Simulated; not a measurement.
# LiGe128 at 2 levels of theory: results, times and hardware

The system is a supercell of composition LiGe128 with a charge of +1 per cell. A run at the HSE06 level (129 atoms, 1×1×1 shifted k mesh) took 4.1 min, on one NVIDIA GB200 GPU and 8 threads of an Arm Neoverse V2. Every run below took under five minutes.

Cell: 129 atoms, edges of 16.053 Å, angles of 60°, 22.68 Å³ per atom. Single points with forces, populations and analysis of states, run with an electronic-structure code. Settings: a 1×1×1 shifted k mesh; no spin polarisation; symmetry off. Each run used one NVIDIA GB200 GPU and 8 threads of an Arm Neoverse V2.
- r²SCAN (plane waves to 500 eV with PAW): 14 s; gap 0.56 eV, largest force 0.051 eV/Å
- HSE06 (plane waves to 420 eV with PAW): 4.1 min; largest force 0.046 eV/Å

No ratio is drawn from the two times, since the runs differ in settings. At one k point in this cell, the results of HSE06 may be off.

The HSE06 run was launched with `dft run in.yaml --threads 8 --pin off --max-ram 118750MiB --runs-dir r --events-out ev --progress --plain --backend cuda --devices 0, --max-vram 170GiB`.

Each time is the wall time of a single run on a host shared with other jobs, which makes it rough. Other jobs may have used the GPU too. The program was a development build of December 2026, and later builds may differ in speed. Gaps lie between the cell's highest filled and lowest empty level on the k mesh. The results hold for the settings shown, and need not be converged.
